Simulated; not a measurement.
# Timings for La8WAl7O24: r²SCAN and HSE06

The system is a supercell of composition La8WAl7O24. A run at the HSE06 level (40 atoms, 1×1×1 shifted k mesh) took 48 s, on one NVIDIA H100 GPU and 2 threads of an AMD EPYC 7R13 (Zen 3).

Cell: 40 atoms, edges of 7.544 Å, angles of 90°, 10.73 Å³ per atom. Single points with forces, populations and analysis of states, computed with an electronic-structure code. Settings: a 1×1×1 shifted k mesh; spin-polarised; symmetry off.

| Method | Basis | Gap (eV) | Largest force (eV/Å) | Net moment (μB) | Wall time | Hardware |
| --- | --- | --- | --- | --- | --- | --- |
| r²SCAN | PAW, 500 eV | 1.50 | 0.441 | 3.00 | 97 s | 2 threads, AMD EPYC 7R13 (Zen 3) |
| HSE06 | PAW, 420 eV | 2.45 | 0.510 | 3.00 | 48 s | 1 × NVIDIA H100 + 2 threads, AMD EPYC 7R13 (Zen 3) |

No cost ratio is given, since the runs differ in hardware and settings.

The HSE06 run was launched with `dft run in.yaml --threads 2 --pin off --max-ram 30400MiB --runs-dir r --events-out ev --progress --plain --backend cuda --devices 0, --max-vram 18GiB`.

Each time is the wall time of a single run on a shared host, where other jobs can slow it. Other jobs may have used the GPU too. The times of the program are those of a development build of December 2026. With spin, its times can include a search for a lower state. Gaps lie between the cell's highest filled and lowest empty level on the k mesh. The 1×1×1 mesh is coarse, and a denser one would cost more. Results belong to these settings; their convergence is not shown here.
